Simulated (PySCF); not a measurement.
# What LDA and ωB97X cost for C7H6BClFO2

C7H6BClFO2 (SMILES O[B-]1(Cl)OCc2cccc(F)c21) has 18 atoms, and is taken here with a charge of −1 and with spin multiplicity 1. A run at the ωB97X-D3(BJ)/ma-def2-SVP level (250 basis functions) finished in 31 s in PySCF, on 1 thread of an Arm Neoverse V1. Every run below took under a minute.

Neighbour distances include: B–Cl 2.08 Å, C–F 1.35 Å, C–O 1.39 Å, B–O 1.41 to 1.43 Å. Single points, computed with PySCF 2.14.0 (with in-house routines). Settings: ma-def2-SVP (250 functions); density fitting. Hardware for each run: 1 thread of an Arm Neoverse V1.

| Method | Energy (hartree) | HOMO–LUMO gap (eV) | Wall time |
| --- | --- | --- | --- |
| LDA | −999.50496 | 3.92 | 49 s |
| ωB97X-D3(BJ) | −1005.57272 | 9.26 | 31 s |

On like hardware and at like settings, ωB97X-D3(BJ) took about 0.62 times as long as LDA. A ratio under one can come from fewer iterations or a quieter host.

Times are wall-clock times, each measured once on a host shared with other jobs, which makes it rough. The results hold for the settings shown, and need not be converged.
